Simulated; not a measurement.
# How long does PBE0 take for CH8BNSe?

CH8BNSe (SMILES C[BH-]([NH3+])[SeH]) has 12 atoms, and is taken here as neutral and with spin multiplicity 3, which need not be its ground state. A run at the PBE0/def2-TZVPD level (240 basis functions) finished in 17 s, on 2 threads of an Intel Xeon Platinum 8488C (Sapphire Rapids). Every run below took under a minute.

Neighbour distances include: B–Se 2.05 Å, B–N 1.64 Å, B–C 1.60 Å, Se–H 1.47 Å. Single point, computed with an electronic-structure code. Settings: def2-TZVPD (240 functions); unrestricted. PBE0 took 17 s on 2 threads of an Intel Xeon Platinum 8488C (Sapphire Rapids). Result: energy −2523.57312 hartree.

Another geometry was used too. Neighbour distances include: B–Se 2.13 Å, B–N 1.62 Å, B–C 1.60 Å, Se–H 1.41 Å. Single point, computed with an electronic-structure code. Settings: def2-SVP (114 functions); unrestricted; no search from other starts. r²SCAN-D4 took 2.5 s on 2 threads of an Intel Xeon Platinum 8488C (Sapphire Rapids). Result: energy −2523.48229 hartree.

The PBE0/def2-TZVPD run was launched with `dft run input.yaml --threads 2 --pin off --max-ram 4350MiB --events-out events.jsonl --progress --plain --runs-dir runs`.

Each time is the wall time of a single run on a shared host, where other jobs can slow it. The times of the program are those of a development build of December 2026. Unless noted, its times include a search for a lower state from other starts. Results belong to these settings; their convergence is not shown here.
